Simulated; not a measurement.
# The cost of calculations on MgCu4In

The system is a crystal of composition MgCu4In. A run at the r²SCAN level (6 atoms, 8×8×8 k mesh) finished in 2.1 min, on 1 thread of an Arm Neoverse V1. Every run below took under five minutes.

Starting cell: 6 atoms, space group Cmmm, edges of 4.138, 4.138 and 6.813 Å, angles of 90°, 90° and 111°, 18.15 Å³ per atom. Relaxation of cell and atoms, computed with an electronic-structure code. Settings: plane waves to 420 eV with PAW; a 4×4×3 k mesh; no spin polarisation. PBE took 2.3 min on 1 thread of an Arm Neoverse V1. Result: relaxed volume 20.68 Å³/atom, no gap.

Another cell: 6 atoms, space group Cmmm, edges of 5.230, 5.230 and 4.226 Å, angles of 90°, 90° and 123.5°, 16.07 Å³ per atom. Single point with forces and stress, computed with an electronic-structure code. Settings: plane waves to 500 eV with PAW; an 8×8×8 k mesh; no spin polarisation. r²SCAN took 2.1 min on 1 thread of an Arm Neoverse V1. Result: no gap, pressure −3.7 GPa, largest force 0.020 eV/Å.

The r²SCAN run was launched with `dft run input.yaml --threads 1 --pin off --max-ram 2560MiB --backend cpu --events-out ev --progress --plain --runs-dir out`.

Times are wall-clock times, each measured once on a host shared with other jobs, which makes it rough. The program was a development build of December 2026, and later builds may differ in speed. Results belong to these settings; their convergence is not shown here.
